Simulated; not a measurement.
# How long does PBE0 take for Sb5As?

Sb5As has 6 atoms, and is taken here as neutral and with spin multiplicity 1. A run at the PBE0-D4/def2-TZVP level (298 basis functions) needed 16 s, on 6 threads of an Intel Xeon at 2.7 GHz. Every run below took under a minute.

Neighbour distances: Sb–Sb 2.86 to 3.19 Å, Sb–As 2.45 to 2.81 Å. Single points, run with an electronic-structure code. Settings: def2-TZVP (298 functions); no search from other starts; core potential. Hardware for each run: 6 threads of an Intel Xeon at 2.7 GHz.
- PBE-D4 (started from an earlier run): 5.5 s; energy −3437.00048 hartree, HOMO–LUMO gap 0.07 eV
- revPBE-D4 (started from an earlier run): 4.4 s; energy −3437.41020 hartree, HOMO–LUMO gap 0.07 eV
- PBE0-D4: 16 s; energy −3437.08906 hartree, HOMO–LUMO gap 1.28 eV

No ratio to PBE-D4 is drawn for PBE0-D4, since the runs differ in settings.

The PBE0-D4 run was launched with `dft run in.yaml --threads 6 --pin off --events-out ev --progress --plain --max-ram 7833MiB`.

Times are wall-clock times, each measured once on a host shared with other jobs, which makes it rough. The times of the program are those of a development build of December 2026. Results belong to these settings; their convergence is not shown here.
